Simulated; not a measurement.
# What B97M-V and HSE06 cost for CH4F3MoNO

CH4F3MoNO has 11 atoms, and is taken here with a charge of +1 and with spin multiplicity 2. A run at the HSE06-D3(BJ)/def2-mTZVPP level (192 basis functions) needed 44 s, on 4 threads of an Arm Neoverse N1. Every run below took under a minute.

Neighbour distances include: Mo–F 1.87 Å, Mo–O 1.86 Å, Mo–N 1.68 Å, C–N 1.41 Å. Single points with forces, computed with an electronic-structure code. Settings: unrestricted. Each one ran with 4 threads of an Arm Neoverse N1.

| Method | Basis | Energy (hartree) | Wall time | Notes |
| --- | --- | --- | --- | --- |
| B97M-V | STO-3G (61 functions) | −4400.93911 | 42 s |  |
| HSE06-D3(BJ) | def2-mTZVPP (192 functions) | −538.00358 | 44 s | no search from other starts; scalar-relativistic; core potential |

No ratio is drawn from the two times, since the runs differ in settings.

The HSE06-D3(BJ)/def2-mTZVPP run was launched with `dft run in.yaml --threads 4 --pin off --events-out ev --progress --plain --max-ram 11315MiB`.

Times are wall-clock times, each measured once on a shared host, where other jobs can slow it. The times of the program are those of a development build of December 2026. Unless noted, its times include a search for a lower state from other starts. The results hold for the settings shown, and need not be converged.
